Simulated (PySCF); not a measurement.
How long does B2PLYP take for C2H2F2?

C2H2F2 has 6 atoms, and is taken here with a charge of −1 and with spin multiplicity 2. A run at the B2PLYP/6-311+G** level (100 basis functions) needed 40 s in PySCF, on 1 thread of an Arm Neoverse V1. Every run below took under five minutes.

Neighbour distances: C–F 1.33 to 1.34 Å, C–C 1.32 Å, C–H 1.08 Å. Single points, run with PySCF 2.14.0. Settings: unrestricted.

Method     Basis                      Energy (hartree)  Wall time  Hardware                   Notes
PBE        6-311+G** (100 functions)  −276.81418        57 s       1 thread, Arm Neoverse N1
revPBE     6-311+G** (100 functions)  −277.01193        40 s       1 thread, Arm Neoverse V1
TPSS       6-311+G** (100 functions)  −277.12231        2.0 min    1 thread, Arm Neoverse V1
r²SCAN     6-311+G** (100 functions)  −276.96354        2.4 min    1 thread, Arm Neoverse V1
HF         3-21G (40 functions)       −274.07953        0.68 s     1 thread, Arm Neoverse V1
B3LYP      6-311+G** (100 functions)  −277.10113        47 s       1 thread, Arm Neoverse V1
CAM-B3LYP  6-311+G** (100 functions)  −277.00553        56 s       1 thread, Arm Neoverse V1
PBE0       6-311+G** (100 functions)  −276.80914        44 s       1 thread, Arm Neoverse V1
B2PLYP     6-311+G** (100 functions)  −276.87543        40 s       1 thread, Arm Neoverse V1  4 frozen orbitals

On like hardware and at like settings, TPSS/6-311+G** took about 3.1 times as long as revPBE/6-311+G**, and B2PLYP/6-311+G** about as long. No ratio to revPBE/6-311+G** is drawn for the other higher levels, because of possibly different loads on the hosts. The highest filled level lies above zero in at least one run, where the extra charge is then held only by the finite basis.

The B2PLYP/6-311+G** run was launched with:
    OMP_NUM_THREADS=1 python job.py

Each time is the wall time of a single run on a shared host, where other jobs can slow it. The results hold for the settings shown, and need not be converged.
